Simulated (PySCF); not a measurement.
# The cost of calculations on GdN3H6

GdN3H6 has 10 atoms, and is taken here with a charge of −1 and with spin multiplicity 1. A run at the B3LYP level (103 basis functions) took 5.7 s in PySCF, on 2 threads of an Arm Neoverse V1, building on an earlier run.

Neighbour distances: Gd–N 2.42 Å, N–H 1.02 to 1.03 Å. Single points with forces, computed with PySCF 2.14.0. Settings: Gd lcecp-0-SVP with ECP54, N def2-SVP, H def2-SVP (103 functions); density fitting; 8 f electrons in the core, outside the multiplicity; started from an earlier run. Each run used 2 threads of an Arm Neoverse V1.
- B3LYP: 5.7 s; energy −197.71216 hartree, HOMO–LUMO gap 3.40 eV
- TPSSh: 9.4 s; energy −197.69326 hartree, HOMO–LUMO gap 2.94 eV

No ratio is drawn from the two times, because of a start from an earlier run. The highest filled level lies above zero in at least one run, where the extra charge is then held only by the finite basis.

The B3LYP run was launched with `OMP_NUM_THREADS=2 python run.py`.

Each time is the wall time of a single run on a host shared with other jobs, which makes it rough. Results belong to these settings; their convergence is not shown here.
